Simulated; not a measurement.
# CH5ClMoN2 at 11 levels of theory: results, times and hardware

CH5ClMoN2 (SMILES [CH3][Mo](=[NH])(=[NH])[Cl]) has 10 atoms, and is taken here as neutral and with spin multiplicity 1. A run at the CCSD(T)/def2-TZVPP level (261 basis functions) took 85 s, on 4 threads of an Intel Xeon 6975P-C (Granite Rapids). Every run below took under five minutes.

Neighbour distances include: Mo–Cl 2.28 Å, Mo–N 1.72 Å, Mo–C 2.10 Å, N–H 1.01 Å. Single points, computed with an electronic-structure code. Settings: core potential. Hardware for each run: 4 threads of an Intel Xeon 6975P-C (Granite Rapids).

| Method | Basis | Energy (hartree) | Correlation energy (hartree) | HOMO–LUMO gap (eV) | Dipole (D) | Wall time | Notes |
| --- | --- | --- | --- | --- | --- | --- | --- |
| BLYP-D4 | def2-TZVPP (261 functions) | −679.16671 | – | 3.63 | – | 1.4 s |  |
| revPBE-D4 | def2-TZVPP (261 functions) | −679.17741 | – | 3.69 | – | 1.4 s |  |
| B97M-V | def2-TZVPP (261 functions) | −679.07411 | – | 4.13 | – | 5.0 s |  |
| r²SCAN-D4 | def2-TZVPP (261 functions) | −679.13900 | – | 4.02 | 2.66 | 2.9 s | also forces |
| HSE06-D4 | def2-TZVPP (261 functions) | −678.84611 | – | 4.98 | – | 2.1 s |  |
| LC-ωPBE | def2-TZVPP (261 functions) | −678.96540 | – | 10.59 | – | 1.8 s |  |
| PBE0-D4 | def2-TZVPP (261 functions) | −678.86245 | – | 5.76 | – | 2.0 s |  |
| PBE-QIDH | def2-TZVPP (261 functions) | −678.69399 | – | – | – | 4.2 s | 8 frozen orbitals |
| MP2 | def2-QZVPP (472 functions) | −678.34265 | −1.52337 | – | – | 15 s | 8 frozen orbitals |
| RPA@PBE | def2-TZVPP (261 functions) | −678.77907 | −2.05868 | – | – | 4.6 s | 8 frozen orbitals |
| CCSD(T) | def2-TZVPP (261 functions) | −678.24477 | −1.45049 | – | – | 85 s | 8 frozen orbitals |

At the same numerical settings on the same kind of machine, PBE-QIDH/def2-TZVPP took about 2.9 times as long as BLYP-D4/def2-TZVPP, RPA@PBE/def2-TZVPP about 3.1 times and CCSD(T)/def2-TZVPP about 59 times. No ratio to BLYP-D4/def2-TZVPP is drawn for r²SCAN-D4/def2-TZVPP or MP2/def2-QZVPP, since the runs differ in settings.

The CCSD(T)/def2-TZVPP run was launched with `dft run in.yaml --threads 4 --pin off --events-out ev --progress --plain --max-ram 10444MiB`.

Each time is the wall time of a single run on a host shared with other jobs, which makes it rough. The times of the program are those of a development build of December 2026. Unless noted, its times include a search for a lower state from other starts. Results belong to these settings; their convergence is not shown here.
